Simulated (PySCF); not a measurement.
The cost of calculations on C6H5Cl

C6H5Cl (SMILES C#CC#CCCCl) has 12 atoms, and is taken here as neutral and with spin multiplicity 1. A TDDFT calculation at the PBE0/def2-SVPD level (187 basis functions) finished in 23 s in PySCF, on 1 thread of an Arm Neoverse V1. Every run below took under a minute.

Neighbour distances: C–Cl 1.79 Å, C–C 1.20 to 1.53 Å, C–H 1.05 to 1.09 Å. TDDFT calculation with polarisability, run with PySCF 2.14.0 (with in-house routines). Settings: def2-SVPD (187 functions); density fitting. PBE0 (6 singlets and 2 triplets) took 23 s on 1 thread of an Arm Neoverse V1. Result: lowest singlet excitation 4.72 eV, HOMO–LUMO gap 6.54 eV.

Neighbour distances: C–Cl 1.79 Å, C–C 1.20 to 1.53 Å, C–H 1.05 to 1.09 Å. NMR calculation, run with PySCF 2.14.0 (with in-house routines). Settings: pcSseg-1 (151 functions); density fitting; continuum solvent, dichloromethane. WP04 took 11 s on 1 thread of an Arm Neoverse V2. Result: mean C shielding 116.4 ppm, mean H shielding 28.98 ppm, HOMO–LUMO gap 5.66 eV.

Each time is the wall time of a single run on a host shared with other jobs, which makes it rough. The results hold for the settings shown, and need not be converged.
